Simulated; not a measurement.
# What PBE and CCSD(T) cost for SiH5OCl2F

SiH5OCl2F has 10 atoms, and is taken here as neutral and with spin multiplicity 1. A run at the CCSD(T)/def2-TZVPP level (258 basis functions) needed 2.1 min, on 8 threads of an Arm Neoverse V1. Every run below took under five minutes.

Neighbour distances include: Si–Cl 2.04 Å, Si–F 1.61 Å, Cl–H 1.32 Å, Si–H 1.47 Å. No bond of normal length joins SiH2ClF, HCl and H2O, which come within 1.69 Å. The geometry need not be a minimum. Single points, computed with an electronic-structure code. Each one ran with 8 threads of an Arm Neoverse V1.

| Method | Basis | Energy (hartree) | Correlation energy (hartree) | HOMO–LUMO gap (eV) | Wall time | Notes |
| --- | --- | --- | --- | --- | --- | --- |
| BLYP-D4 | def2-TZVPP (258 functions) | −1388.19371 | – | – | 1.4 s |  |
| PBE-D4 | def2-TZVPP (258 functions) | −1387.51265 | – | – | 1.2 s |  |
| B97M-V | def2-TZVPP (258 functions) | −1387.84170 | – | – | 5.5 s |  |
| r²SCAN-D4 | def2-TZVPP (258 functions) | −1388.05154 | – | – | 2.7 s |  |
| HF | STO-3G (42 functions) | −1369.57911 | – | – | 0.10 s |  |
| B3LYP-D4 | def2-TZVPP (258 functions) | −1388.28569 | – | – | 1.7 s |  |
| PBE0-D4 | def2-TZVPP (258 functions) | −1387.61709 | – | 8.67 | 2.2 s |  |
| ωB97M-V | def2-TZVPP (258 functions) | −1388.09129 | – | – | 5.5 s |  |
| PBE-QIDH | def2-TZVPP (258 functions) | −1387.34504 | – | – | 3.3 s | 17 frozen orbitals |
| MP2 | def2-QZVPP (474 functions) | −1386.57077 | −1.13358 | – | 12 s | 17 frozen orbitals |
| RPA@PBE | def2-TZVPP (258 functions) | −1387.00039 | −1.67183 | – | 3.1 s | 17 frozen orbitals |
| CCSD(T) | def2-TZVPP (258 functions) | −1386.52096 | −1.12738 | – | 2.1 min | 17 frozen orbitals |

At the same numerical settings on the same kind of machine, PBE-QIDH/def2-TZVPP took about 2.6 times as long as PBE-D4/def2-TZVPP, RPA@PBE/def2-TZVPP about 2.5 times and CCSD(T)/def2-TZVPP about 100 times. No ratio to PBE-D4/def2-TZVPP is drawn for MP2/def2-QZVPP, since the runs differ in settings.

The CCSD(T)/def2-TZVPP run was launched with `dft run in.yaml --threads 8 --pin off --events-out ev --progress --plain --max-ram 19148MiB`.

Each time is the wall time of a single run on a host shared with other jobs, which makes it rough. The times of the program are those of a development build of December 2026. Unless noted, its times include a search for a lower state from other starts. The results hold for the settings shown, and need not be converged.
